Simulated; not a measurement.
# What PBE and CCSD(T) cost for CH4BMgO

CH4BMgO has 8 atoms, and is taken here with a charge of +1 and with spin multiplicity 1. A run at the CCSD(T)/def2-TZVPP level (181 basis functions) needed 17 s, on 2 threads of an Intel Xeon 6975P-C (Granite Rapids).

Neighbour distances include: Mg–B 2.34 Å, C–O 1.52 Å, B–O 1.49 Å, B–C 1.53 Å. Single points, run with an electronic-structure code. Settings: def2-TZVPP (181 functions). Each run used 2 threads of an Intel Xeon 6975P-C (Granite Rapids).

| Method | Energy (hartree) | Correlation energy (hartree) | HOMO–LUMO gap (eV) | Wall time | Notes |
| --- | --- | --- | --- | --- | --- |
| PBE-D4 | −340.07652 | – | – | 1.0 s |  |
| r²SCAN-D4 | −340.26759 | – | – | 1.6 s |  |
| B3LYP-D4 | −340.41129 | – | – | 1.2 s |  |
| PBE0-D4 | −340.10631 | – | 4.17 | 1.3 s |  |
| ωB97M-V | −340.30909 | – | – | 3.6 s |  |
| CCSD(T) | −339.83320 | −0.73649 | – | 17 s | 4 frozen orbitals |

At the same numerical settings on the same kind of machine, r²SCAN-D4 took about 1.6 times as long as PBE-D4, ωB97M-V about 3.6 times and CCSD(T) about 17 times.

The CCSD(T) run was launched with `dft run in.yaml --threads 2 --pin off --events-out ev --progress --plain --max-ram 4352MiB`.

Times are wall-clock times, each measured once on a host shared with other jobs, which makes it rough. The times of the program are those of a development build of December 2026. Unless noted, its times include a search for a lower state from other starts. The results hold for the settings shown, and need not be converged.
